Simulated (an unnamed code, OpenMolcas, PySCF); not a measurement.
# Timings for C5H12Si: PBE, CCSD(T) and more

C5H12Si (SMILES C=C[Si](C)(C)C) has 18 atoms, and is taken here as neutral and with spin multiplicity 1. A run at the CCSD(T)/def2-SVP level (148 basis functions) took 15 s in the unnamed code, on 8 threads of an Arm Neoverse V2.

Neighbour distances: Si–C 1.88 to 1.89 Å, C–C 1.34 Å, C–H 1.10 Å. Single points, run with the unnamed code. Settings: def2-SVP (148 functions). Each run used 8 threads of an Arm Neoverse V2.

| Method | Energy (hartree) | Correlation energy (hartree) | Wall time | Notes |
| --- | --- | --- | --- | --- |
| PBE | −486.58242 | – | 0.95 s |  |
| r²SCAN | −486.86853 | – | 1.9 s |  |
| HF | −485.04100 | – | 0.43 s |  |
| B3LYP | −487.04953 | – | 1.1 s |  |
| PBE0-D4 | −486.66975 | – | 1.1 s |  |
| ωB97M-V | −486.87543 | – | 4.5 s |  |
| B2PLYP | −486.65066 | – | 2.0 s | 10 frozen orbitals |
| MP2 | −485.84508 | −0.80406 | 1.0 s | 10 frozen orbitals |
| RPA@PBE | −486.36986 | −1.37240 | 2.1 s | 10 frozen orbitals |
| CCSD(T) | −485.95544 | −0.91442 | 15 s | 10 frozen orbitals |

On like hardware and at like settings, ωB97M-V took about 2.3 times as long as r²SCAN, B2PLYP about 1.1 times and MP2 about 0.53 times. A ratio under one can come from fewer iterations or a quieter host. No ratio to r²SCAN is drawn for RPA@PBE or CCSD(T), since the runs differ in settings. MP2 gives 88 % of the correlation energy of CCSD(T).

Another geometry was used too. Neighbour distances: Si–C 1.87 to 1.88 Å, C–C 1.33 Å, C–H 1.09 Å. Single points, computed with OpenMolcas 26.06. Settings: 6-31G* (112 functions). Each run used 1 thread of an Arm Neoverse V1.

| Method | Energy (hartree) | Correlation energy (hartree) | HOMO–LUMO gap (eV) | Dipole (D) | Notes |
| --- | --- | --- | --- | --- | --- |
| PBE | −486.78776 | – | 5.49 | 0.22 | also forces |
| r²SCAN | −487.07358 | – | 5.91 | 0.17 | also forces |
| HF | −485.25102 | – | 14.18 | 0.08 | also forces |
| PBE0 | −486.86389 | – | 7.69 | 0.14 | also forces |
| B2PLYP | −486.83639 | – | – | – | 10 frozen orbitals |
| MP2 | −485.97342 | −0.72240 | – | – | 10 frozen orbitals |
| CCSD(T) | −486.07523 | −0.82421 | – | – | 10 frozen orbitals; Cholesky decomposition |

Another geometry was used too. Neighbour distances: Si–C 1.88 Å, C–C 1.34 Å, C–H 1.10 Å. NMR calculations, run with PySCF 2.14.0 (with in-house routines). Settings: pcSseg-1 (169 functions); density fitting. Each one ran with 1 thread of an Arm Neoverse V2.

| Method | Mean C shielding (ppm) | Mean H shielding (ppm) | HOMO–LUMO gap (eV) |
| --- | --- | --- | --- |
| PBE | 123.8 | 29.60 | 5.35 |
| CAM-B3LYP | 124.3 | 29.75 | 10.01 |

The CCSD(T)/def2-SVP run was launched with `dft run input.yaml --threads 8 --pin off --max-ram 17400MiB --events-out events.jsonl --progress --plain --runs-dir runs`.

Times are wall-clock times, each measured once on a host shared with other jobs, which makes it rough. The unnamed code was a development build of December 2026, and later builds may differ in speed. Unless noted, its times include a search for a lower state from other starts. Results belong to these settings; their convergence is not shown here.
